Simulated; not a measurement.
# What PBE and HSE06 cost for Ge40SiH26

The system is a slab of composition Ge40SiH26. A run at the HSE06-D3(BJ) level (67 atoms, 1×1×1 k mesh) took 69 s, on one NVIDIA H100 GPU and 4 threads of an AMD EPYC 7R13 (Zen 3). Every run below took under five minutes.

Cell: 67 atoms, edges of 11.316, 11.316 and 24.327 Å, angles of 90°. Single points, run with an electronic-structure code. Settings: a 1×1×1 k mesh; no spin polarisation. Each one ran with one NVIDIA H100 GPU and 4 threads of an AMD EPYC 7R13 (Zen 3).

| Method | Basis | Gap (eV) | Largest force (eV/Å) | Wall time | Notes |
| --- | --- | --- | --- | --- | --- |
| PBE | PAW, 420 eV | 1.29 | 0.237 | 5.9 s | also forces |
| RPBE | PAW, 420 eV | 1.37 | 0.316 | 10 s | also forces |
| r²SCAN | PAW, 500 eV | 1.58 | 0.352 | 32 s | also forces |
| HSE06-D3(BJ) | PAW, 420 eV | 2.03 | – | 69 s |  |

No ratio to PBE is drawn for r²SCAN or HSE06-D3(BJ), since the runs differ in settings. The gap is 0.74 eV wider with HSE06-D3(BJ) than with PBE.

Each time is the wall time of a single run on a host shared with other jobs, which makes it rough. Other jobs may have used the GPU too. The times of the program are those of a development build of December 2026. Gaps lie between the cell's highest filled and lowest empty level on the k mesh. The results hold for the settings shown, and need not be converged.
